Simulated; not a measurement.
# MgHfO3: results and run times by method

The system is a crystal of composition MgHfO3. A run at the HSE06 level (10 atoms, 4×4×4 k mesh) finished in 47 s, on one NVIDIA H100 GPU and 2 threads of an AMD EPYC 7R13 (Zen 3). Every run below took under five minutes.

Cell: 10 atoms, space group R3c, edges of 5.627 Å, angles of 55.8°, 11.36 Å³ per atom. Single points with forces, stress and bands on a path, run with an electronic-structure code. Settings: no spin polarisation.
- PBE (plane waves to 420 eV with PAW; 6×6×6 mesh): 18 s on 2 threads of an AMD EPYC 7R13 (Zen 3); gap 5.27 eV, pressure 5.1 GPa, largest force 0.071 eV/Å
- r²SCAN (plane waves to 500 eV with PAW; 6×6×6 mesh): 18 s on 2 threads of an AMD EPYC 7R13 (Zen 3); gap 5.93 eV, pressure 0.0 GPa, largest force 0.001 eV/Å
- HSE06 (plane waves to 420 eV with PAW; 4×4×4 mesh): 47 s on one NVIDIA H100 GPU and 2 threads of an AMD EPYC 7R13 (Zen 3); gap 6.95 eV, pressure 0.1 GPa, largest force 0.077 eV/Å
- PBE0 (plane waves to 420 eV with PAW; 4×4×4 mesh): 52 s on one NVIDIA H100 GPU and 2 threads of an AMD EPYC 7R13 (Zen 3); gap 7.68 eV, pressure 0.1 GPa, largest force 0.070 eV/Å

No ratio to PBE is drawn for r²SCAN, HSE06 or PBE0, since the runs differ in hardware or settings.

Starting cell: 10 atoms, space group R3c, edges of 5.682 Å, angles of 55.7°, 11.68 Å³ per atom. Relaxation of cell and atoms, run with an electronic-structure code. Settings: plane waves to 500 eV with PAW; a 6×6×6 k mesh; no spin polarisation. r²SCAN took 95 s on 2 threads of an AMD EPYC 7R13 (Zen 3). Result: relaxed volume 11.36 Å³/atom, gap 5.93 eV.

The r²SCAN (relaxation) run was launched with `dft run input.yaml --threads 2 --pin off --max-ram 20275MiB --backend cpu --events-out ev --progress --plain --runs-dir out`.

Times are wall-clock times, each measured once on a host shared with other jobs, which makes it rough. Other jobs may have used the GPU too. The program was a development build of December 2026, and later builds may differ in speed. Gaps are read on the k mesh, which can miss the band edges. Results belong to these settings; their convergence is not shown here.
